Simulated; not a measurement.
# The cost of calculations on AgNH2S

AgNH2S (SMILES N[S][Ag]) has 5 atoms, and is taken here as neutral and with spin multiplicity 3, which need not be its ground state. A run at the PBE0/def2-TZVPD level (141 basis functions) needed 46 s, on 1 thread of an AMD EPYC (Zen 3). Every run below took under a minute.

Neighbour distances: Ag–S 2.35 Å, N–S 1.73 Å, N–H 1.02 Å. Single point, computed with an electronic-structure code. Settings: def2-TZVPD (141 functions); unrestricted; core potential. PBE0 took 46 s on 1 thread of an AMD EPYC (Zen 3). Result: energy −600.89458 hartree.

Another geometry was used too. Neighbour distances: Ag–S 2.34 Å, N–S 1.73 Å, N–H 1.01 Å. Single point, run with an electronic-structure code. Settings: def2-SVP (73 functions); unrestricted; no search from other starts; core potential. r²SCAN-D4 took 10 s on 1 thread of an AMD EPYC (Zen 3). Result: energy −600.85383 hartree.

The PBE0/def2-TZVPD run was launched with `dft run input.yaml --threads 1 --pin off --max-ram 2610MiB --events-out events.jsonl --progress --plain --runs-dir runs`.

Times are wall-clock times, each measured once on a host shared with other jobs, which makes it rough. The program was a development build of December 2026, and later builds may differ in speed. Unless noted, its times include a search for a lower state from other starts. Results belong to these settings; their convergence is not shown here.
